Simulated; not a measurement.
# The cost of calculations on C3H2BrCl3

C3H2BrCl3 (SMILES ClCC(Br)=C(Cl)Cl) has 9 atoms, and is taken here as neutral and with spin multiplicity 1. A run at the CCSD(T)/def2-SVP level (138 basis functions) finished in 25 s, on 4 threads of an Arm Neoverse V1.

Neighbour distances: C–Br 1.89 Å, C–Cl 1.72 to 1.81 Å, C–C 1.36 to 1.49 Å, C–H 1.10 to 1.11 Å. Single points, computed with an electronic-structure code. Each run used 4 threads of an Arm Neoverse V1.
- PBE0 (def2-SVPD, 198 functions; also forces): 6.3 s; energy −4068.56004 hartree, HOMO–LUMO gap 5.83 eV, dipole 1.54 D
- MP2 (def2-TZVPP, 295 functions; 27 frozen orbitals): 10 s; energy −4067.04861 hartree, correlation energy −1.33610 hartree
- CCSD(T) (def2-SVP, 138 functions; 27 frozen orbitals): 25 s; energy −4065.91325 hartree, correlation energy −1.12393 hartree

No ratio to PBE0/def2-SVPD is drawn for MP2/def2-TZVPP or CCSD(T)/def2-SVP, since the runs differ in settings.

Another geometry was used too. Neighbour distances: C–Br 1.89 Å, C–Cl 1.71 to 1.80 Å, C–C 1.34 to 1.49 Å, C–H 1.09 Å. Single point, run with an electronic-structure code. Settings: def2-SVP (138 functions); no search from other starts. r²SCAN-D4 took 2.1 s on 4 threads of an Arm Neoverse V1. Result: energy −4069.25653 hartree.

The CCSD(T)/def2-SVP run was launched with `dft run input.yaml --threads 4 --pin off --max-ram 7830MiB --events-out events.jsonl --progress --plain --runs-dir runs`.

Each time is the wall time of a single run on a host shared with other jobs, which makes it rough. The times of the program are those of a development build of December 2026. Unless noted, its times include a search for a lower state from other starts. The results hold for the settings shown, and need not be converged.
